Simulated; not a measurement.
# C2H2OSe at 2 levels of theory: results, times and hardware

C2H2OSe has 6 atoms, and is taken here with a charge of +1 and with spin multiplicity 2. A run at the r²SCAN/x2c-TZVPPall level (169 basis functions) took 7.5 s, on 2 threads of an AMD EPYC 7B13 (Zen 3).

Neighbour distances include: C–Se 1.82 Å, C–O 1.30 Å, C–C 1.20 Å, Se–H 1.47 Å. Single points, computed with an electronic-structure code. Settings: unrestricted. Hardware for each run: 2 threads of an AMD EPYC 7B13 (Zen 3).
- PBEsol-D3(BJ) (aug-pcseg-2, 243 functions): 9.0 s; energy −2551.18799 hartree
- r²SCAN (x2c-TZVPPall, 169 functions; also forces): 7.5 s; energy −2582.14745 hartree

No ratio is drawn from the two times, since the runs differ in settings.

The r²SCAN/x2c-TZVPPall run was launched with `dft run in.yaml --threads 2 --pin off --events-out ev --progress --plain --max-ram 4352MiB`.

Times are wall-clock times, each measured once on a shared host, where other jobs can slow it. The times of the program are those of a development build of December 2026. Unless noted, its times include a search for a lower state from other starts. The results hold for the settings shown, and need not be converged.
